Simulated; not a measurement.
# Timings for C2H5As: PBE, CCSD(T) and more

C2H5As (SMILES C#C.[AsH3]) has 8 atoms, and is taken here as neutral and with spin multiplicity 1. A run at the CCSD(T)/def2-TZVPPD level (213 basis functions) needed 74 s, on 4 threads of an Arm Neoverse V1. Every run below took under five minutes.

Neighbour distances: C–C 1.20 Å, As–H 1.52 Å, C–H 1.06 Å. No bond of normal length joins C2H2 and AsH3, which come within 3.55 Å. Single points, run with an electronic-structure code. Each run used 4 threads of an Arm Neoverse V1.

| Method | Basis | Energy (hartree) | Correlation energy (hartree) | HOMO–LUMO gap (eV) | Wall time | Notes |
| --- | --- | --- | --- | --- | --- | --- |
| PBE-D4 | def2-TZVPPD (213 functions) | −2314.57525 | – | – | 2.1 s |  |
| revPBE-D4 | def2-TZVPPD (213 functions) | −2314.83756 | – | – | 1.7 s |  |
| B97M-V | def2-TZVPPD (213 functions) | −2314.61271 | – | – | 6.5 s |  |
| r²SCAN-D4 | def2-TZVPPD (213 functions) | −2314.96037 | – | – | 3.7 s |  |
| HF | STO-3G (33 functions) | −2286.86184 | – | – | 0.15 s |  |
| B3LYP-D4 | def2-TZVPPD (213 functions) | −2315.08375 | – | – | 3.4 s |  |
| PBE0-D4 | def2-TZVPPD (213 functions) | −2314.64778 | – | 7.84 | 3.0 s |  |
| ωB97M-V | def2-TZVPPD (213 functions) | −2314.84952 | – | – | 8.0 s |  |
| B2PLYP | def2-TZVPPD (213 functions) | −2314.57944 | – | – | 6.0 s | 11 frozen orbitals |
| MP2 | def2-QZVPPD (386 functions) | −2313.73394 | −0.90196 | – | 15 s | 11 frozen orbitals |
| CCSD(T) | def2-TZVPPD (213 functions) | −2313.44048 | −0.65695 | – | 74 s | 11 frozen orbitals |

On like hardware and at like settings, B97M-V/def2-TZVPPD took about 3.9 times as long as revPBE-D4/def2-TZVPPD, and CCSD(T)/def2-TZVPPD about 45 times. No ratio to revPBE-D4/def2-TZVPPD is drawn for the other higher levels, because of different settings or possibly different loads on the hosts.

The CCSD(T)/def2-TZVPPD run was launched with `dft run in.yaml --threads 4 --pin off --events-out ev --progress --plain --max-ram 9574MiB`.

Times are wall-clock times, each measured once on a host shared with other jobs, which makes it rough. The program was a development build of December 2026, and later builds may differ in speed. Unless noted, its times include a search for a lower state from other starts. The results hold for the settings shown, and need not be converged.
